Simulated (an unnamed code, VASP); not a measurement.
# Al10Ge12As10: results and run times by method

The system is an interface cell of composition Al10Ge12As10. A run at the HSE06 level (32 atoms, 4×3×1 k mesh) finished in 1.9 min in the unnamed code, on one NVIDIA H100 GPU and 4 threads of an AMD EPYC 7R13 (Zen 3).

Cell: 32 atoms, edges of 4.013, 5.676 and 32.137 Å, angles of 90°. Single point with forces, populations and analysis of states, computed with the unnamed code. Settings: plane waves to 420 eV with PAW; a 4×3×1 k mesh; no spin polarisation. HSE06 took 1.9 min on one NVIDIA H100 GPU and 4 threads of an AMD EPYC 7R13 (Zen 3). Result: gap 1.11 eV, largest force 0.051 eV/Å.

Another structure of this composition: 32 atoms, edges of 4.013, 5.676 and 32.097 Å, angles of 90°. Single point with forces, stress and fields on a grid, run with VASP 6.6.1. Settings: plane waves to 410 eV with PAW (Al, As, Ge_d); a 6×4×1 k mesh; no spin polarisation. PBEsol result: gap 0.45 eV, largest force 0.355 eV/Å.

The HSE06 run was launched with `dft run in.yaml --threads 4 --pin off --max-ram 42750MiB --runs-dir r --events-out ev --progress --plain --backend cuda --devices 0, --max-vram 37GiB`.

Times are wall-clock times, each measured once on a host shared with other jobs, which makes it rough. Other jobs may have used the GPU too. The unnamed code was a development build of December 2026, and later builds may differ in speed. Gaps lie between the cell's highest filled and lowest empty level on the k mesh. Results belong to these settings; their convergence is not shown here.
